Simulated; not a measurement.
# What HF and r²SCAN cost for Si2NH2F2

Si2NH2F2 (SMILES N=[Si](F)[SiH]F) has 7 atoms, and is taken here as neutral and with spin multiplicity 2. A run at the r²SCAN-D4/def2-SVP level (88 basis functions) finished in 1.6 s, on 2 threads of an Intel Xeon 6975P-C (Granite Rapids).

Neighbour distances include: Si–Si 2.26 Å, Si–F 1.61 to 1.63 Å, Si–N 1.62 Å, Si–H 1.47 Å. Single points, computed with an electronic-structure code. Settings: unrestricted. Hardware for each run: 2 threads of an Intel Xeon 6975P-C (Granite Rapids).

| Method | Basis | Energy (hartree) | Wall time | Notes |
| --- | --- | --- | --- | --- |
| r²SCAN-D4 | def2-SVP (88 functions) | −834.10420 | 1.6 s | no search from other starts |
| HF | STO-3G (35 functions) | −822.10058 | 0.44 s |  |

No cost ratio is given, since the runs differ in settings. ⟨S²⟩ of the unrestricted determinant reaches 1.22, against 0.75 for a pure spin state.

The r²SCAN-D4/def2-SVP run was launched with `dft run input.yaml --threads 2 --pin off --max-ram 4350MiB --events-out events.jsonl --progress --plain --runs-dir runs`.

Times are wall-clock times, each measured once on a shared host, where other jobs can slow it. The times of the program are those of a development build of December 2026. Unless noted, its times include a search for a lower state from other starts. Results belong to these settings; their convergence is not shown here.
